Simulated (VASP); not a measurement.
# LaIn at 2 levels of theory: results, times and hardware

The system is a crystal of composition LaIn. A run at the HSE06 level (2 atoms, 3×3×3 k mesh) finished in 17 min in VASP, with 1 MPI rank on an Intel Xeon Platinum 8481C (Sapphire Rapids).

Cell: 2 atoms, space group Fm-3m, edges of 4.336 Å, angles of 60°, 28.82 Å³ per atom. Single points, computed with VASP 6.6.1. Settings: no spin polarisation.

| Method | Basis | k mesh | Gap (eV) | Pressure (GPa) | Wall time | Hardware | Notes |
| --- | --- | --- | --- | --- | --- | --- | --- |
| PBE | PAW (In_d, La), 500 eV | 7×7×7 | none | 14.4 | 28 s | 1 MPI rank, AMD EPYC 7R43 (Zen 3) |  |
| HSE06 | PAW (In_d, La), 400 eV | 3×3×3 | none | 15.3 | 17 min | 1 MPI rank, Intel Xeon Platinum 8481C (Sapphire Rapids) | also fields on a grid |

No ratio is drawn from the two times, since the runs differ in hardware and settings. The time of HSE06 includes a first step with PBE, which took 9.4 s.

Each step of the HSE06 run was launched with `mpirun -np 1 vasp_std > vasp.out`.

Each time is the wall time of a single run on a shared host, where other jobs can slow it. The 3×3×3 mesh is coarse, and a denser one would cost more. Results belong to these settings; their convergence is not shown here.
